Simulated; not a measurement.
TaNH4OCl2F2 at 2 levels of theory: results, times and hardware

TaNH4OCl2F2 has 11 atoms, and is taken here as neutral and with spin multiplicity 1. A geometry optimisation at the B3LYP/def2-SVP level (144 basis functions) took 25 s, on 4 threads of an Intel Xeon 6975P-C (Granite Rapids). Every run below took under a minute.

Neighbour distances at the start include: Ta–Cl 2.36 Å, Ta–F 1.87 to 1.90 Å, Ta–O 1.87 Å, Ta–N 2.11 Å. No bond of normal length joins TaNH3OClF2 and HCl, which come within 2.25 Å. Geometry optimisation, computed with an electronic-structure code. Settings: def2-SVP (144 functions); core potential. B3LYP took 25 s on 4 threads of an Intel Xeon 6975P-C (Granite Rapids). Result: energy −1309.29804 hartree, dipole 2.59 D.

Neighbour distances at the start include: Ta–Cl 2.29 Å, Ta–F 1.89 to 1.92 Å, Ta–O 1.88 Å, Ta–N 1.96 Å. No bond of normal length joins TaNH3OClF2 and HCl, which come within 2.11 Å. Geometry optimisation, run with an electronic-structure code. Settings: def2-SVP (144 functions); core potential. LDA took 26 s on 4 threads of an Arm Neoverse V1. Result: energy −1303.91682 hartree, dipole 2.88 D.

The B3LYP run was launched with:
    dft run input.yaml --threads 4 --pin off --max-ram 5120MiB --backend cpu --events-out ev --progress --plain --runs-dir out

Times are wall-clock times, each measured once on a host shared with other jobs, which makes it rough. The program was a development build of December 2026, and later builds may differ in speed. Unless noted, its times include a search for a lower state from other starts. The results hold for the settings shown, and need not be converged.
